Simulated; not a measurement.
# C3H5AlO4 at 2 levels of theory: results, times and hardware

C3H5AlO4 has 13 atoms, and is taken here with a charge of −1 and with spin multiplicity 2. A run at the PBE0/def2-SVPD level (216 basis functions) took 12 s, on 2 threads of an Arm Neoverse V1. Every run below took under a minute.

Neighbour distances include: Al–O 1.70 to 1.83 Å, C–O 1.27 Å, C–C 1.39 Å, O–H 0.95 Å. Single point, run with an electronic-structure code. Settings: def2-SVP (141 functions); unrestricted. BHLYP took 13 s on 4 threads of an Arm Neoverse V2. Result: energy −660.24979 hartree.

Another geometry was used too. Neighbour distances include: Al–O 1.70 to 1.85 Å, C–O 1.27 Å, C–C 1.40 Å, O–H 0.96 Å. Single point, run with an electronic-structure code. Settings: def2-SVPD (216 functions); unrestricted; no search from other starts. PBE0 took 12 s on 2 threads of an Arm Neoverse V1. Result: energy −659.94623 hartree.

The PBE0/def2-SVPD run was launched with `dft run input.yaml --threads 2 --pin off --max-ram 6090MiB --events-out events.jsonl --progress --plain --runs-dir runs`.

Each time is the wall time of a single run on a shared host, where other jobs can slow it. The times of the program are those of a development build of December 2026. Unless noted, its times include a search for a lower state from other starts. Results belong to these settings; their convergence is not shown here.
